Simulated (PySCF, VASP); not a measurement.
# The cost of calculations on MgH2SO

The system is MgH2SO in a periodic box. A run at the G₀W₀@PBE0 level (5 atoms, 1×1×1 k mesh) finished in 16 s in PySCF, on 2 threads of an Intel Xeon Platinum 8488C (Sapphire Rapids), building on an earlier run.

Cell: 5 atoms, edges of 13.000, 13.000 and 11.000 Å, angles of 90°. Single points, computed with PySCF 2.14.0. Settings: Gaussian basis cc-pvdz (all-electron); a 1×1×1 k mesh; no spin polarisation; integrals read from an earlier run. Hardware for each run: 2 threads of an Intel Xeon Platinum 8488C (Sapphire Rapids).

| Method | Gap (eV) | Correlation energy (eV/atom) | Wall time | Notes |
| --- | --- | --- | --- | --- |
| RPA@PBE | – | −3.082 | 21 s | 7 frozen bands; time includes a second solve with a finite-size correction |
| G₀W₀@PBE0 | 9.29 | – | 16 s | 7 frozen bands |

No ratio is drawn from the two times, because of a start from an earlier run. The 9.29 eV of G₀W₀@PBE0 is a quasiparticle gap; its starting point has 5.86 eV.

The cell is the same as above. Single points with forces and stress, run with VASP 6.6.1. Settings: plane waves to 520 eV with PAW (H, Mg, O, S); a 1×1×1 k mesh; no spin polarisation. Hardware for each run: 1 MPI rank on an Intel Xeon Platinum 8488C (Sapphire Rapids).

| Method | Gap (eV) | Largest force (eV/Å) | Notes |
| --- | --- | --- | --- |
| PBE | 3.96 | 0.630 | also fields on a grid |
| B3LYP-D4 | 5.31 | 0.232 | PRECFOCK = Fast |

The gap is 1.35 eV wider with B3LYP-D4 than with PBE. B3LYP-D4 includes a first step with PBE.

The G₀W₀@PBE0 run was launched with `OMP_NUM_THREADS=2 python -u run.py > log`.

Each time is the wall time of a single run on a shared host, where other jobs can slow it. Gaps lie between the cell's highest filled and lowest empty level on the k mesh. Results belong to these settings; their convergence is not shown here.
